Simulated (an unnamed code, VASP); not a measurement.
# CdPb2As2: results and run times by method

The system is a crystal of composition CdPb2As2. A relaxation of cell and atoms at the r²SCAN+rVV10 level (10 atoms, 6×6×6 k mesh) took 2.6 min in the unnamed code, on 4 threads of an Arm Neoverse V1.

Starting cell: 10 atoms, space group I4/mcm, edges of 7.494 Å, angles of 98.8°, 98.8° and 133.9°, 27.89 Å³ per atom. Relaxation of cell and atoms, run with the unnamed code. Further output: fields on a grid. Settings: plane waves to 500 eV with PAW; a 6×6×6 k mesh; no spin polarisation. r²SCAN+rVV10 took 2.6 min on 4 threads of an Arm Neoverse V1. Result: relaxed volume 28.14 Å³/atom, no gap.

The cell is the same as at the start above. Single point with forces and stress, run with VASP 6.6.1. Settings: plane waves to 500 eV with PAW (As, Cd, Pb_d); a 4×4×4 k mesh; no spin polarisation; PBEsol. Result: no gap, pressure 0.1 GPa, largest force 0.010 eV/Å.

A busy host probably lengthened the run of PBEsol.

The r²SCAN+rVV10 run was launched with `dft run input.yaml --threads 4 --pin off --max-ram 4608MiB --backend cpu --events-out ev --progress --plain --runs-dir out`.

Each time is the wall time of a single run on a host shared with other jobs, which makes it rough. The unnamed code was a development build of December 2026, and later builds may differ in speed. The results hold for the settings shown, and need not be converged.
